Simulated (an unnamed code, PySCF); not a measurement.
# Timings for C7H4ClN: MP2 and more

C7H4ClN (SMILES N#Cc1cccc(Cl)c1) has 13 atoms, and is taken here as neutral and with spin multiplicity 1. A run at the MP2/def2-TZVPP level (346 basis functions) finished in 13 s in the unnamed code, on 4 threads of an Arm Neoverse V1.

Neighbour distances: C–Cl 1.74 Å, C–N 1.17 Å, C–C 1.40 to 1.44 Å, C–H 1.10 Å. Single points, computed with the unnamed code. Each one ran with 4 threads of an Arm Neoverse V1.
- PBE0 (def2-SVPD, 219 functions; also forces): 6.9 s; energy −783.19404 hartree, HOMO–LUMO gap 5.76 eV, dipole 4.04 D
- MP2 (def2-TZVPP, 346 functions; 13 frozen orbitals): 13 s; energy −782.92888 hartree, correlation energy −1.46096 hartree
- CCSD(T) (def2-SVP, 150 functions; 13 frozen orbitals): 38 s; energy −782.23540 hartree, correlation energy −1.28222 hartree

No ratio to PBE0/def2-SVPD is drawn for MP2/def2-TZVPP or CCSD(T)/def2-SVP, since the runs differ in settings.

Another geometry was used too. Neighbour distances: C–Cl 1.72 Å, C–N 1.15 Å, C–C 1.38 to 1.43 Å, C–H 1.08 Å. NMR calculations, computed with PySCF 2.14.0 (with in-house routines). Settings: pcSseg-2 (387 functions); density fitting. Hardware for each run: 2 threads of an Intel Xeon at 2.5 GHz.
- KT3: mean C shielding 56.3 ppm, mean H shielding 24.15 ppm, HOMO–LUMO gap 4.10 eV
- B97-2: mean C shielding 49.9 ppm, mean H shielding 23.91 ppm, HOMO–LUMO gap 5.63 eV

Another geometry was used too. Neighbour distances: C–Cl 1.73 Å, C–N 1.15 Å, C–C 1.38 to 1.42 Å, C–H 1.08 Å. Single point, run with the unnamed code. Settings: def2-SVP (150 functions); no search from other starts. r²SCAN-D4 took 2.1 s on 4 threads of an Arm Neoverse V1. Result: energy −783.49069 hartree.

The MP2/def2-TZVPP run was launched with `dft run input.yaml --threads 4 --pin off --max-ram 7830MiB --events-out events.jsonl --progress --plain --runs-dir runs`.

Times are wall-clock times, each measured once on a host shared with other jobs, which makes it rough. The times of the unnamed code are those of a development build of December 2026. Unless noted, its times include a search for a lower state from other starts. Results belong to these settings; their convergence is not shown here.
